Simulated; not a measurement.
# How long does B3LYP take for Al2NH3Cl?

Al2NH3Cl (SMILES [NH-][Al]([AlH2])[Cl]) has 7 atoms, and is taken here with a charge of −1 and with spin multiplicity 1. A geometry optimisation at the B3LYP-D4/6-31G* level (78 basis functions) finished in 25 s, on 1 thread of an Intel Xeon Platinum 8488C (Sapphire Rapids). Every run below took under a minute.

Neighbour distances at the start include: Al–Cl 2.12 Å, Al–Al 2.55 Å, Al–N 1.71 Å, Al–H 1.62 to 1.63 Å. Geometry optimisations, computed with an electronic-structure code.

| Method | Basis | Energy (hartree) | Wall time | Hardware | Notes |
| --- | --- | --- | --- | --- | --- |
| PBE | def2-SVP (83 functions) | −1000.82051 | 15 s | 2 threads, Intel Xeon Platinum 8488C (Sapphire Rapids) | unrestricted |
| B3LYP-D4 | 6-31G* (78 functions) | −1001.71807 | 25 s | 1 thread, Intel Xeon Platinum 8488C (Sapphire Rapids) |  |

No ratio is drawn from the two times, since the runs differ in hardware and settings.

The B3LYP-D4/6-31G* run was launched with `dft run input.yaml --threads 1 --pin off --max-ram 2048MiB --backend cpu --events-out ev --progress --plain --runs-dir out`.

Each time is the wall time of a single run on a shared host, where other jobs can slow it. The times of the program are those of a development build of December 2026. Unless noted, its times include a search for a lower state from other starts. Results belong to these settings; their convergence is not shown here.
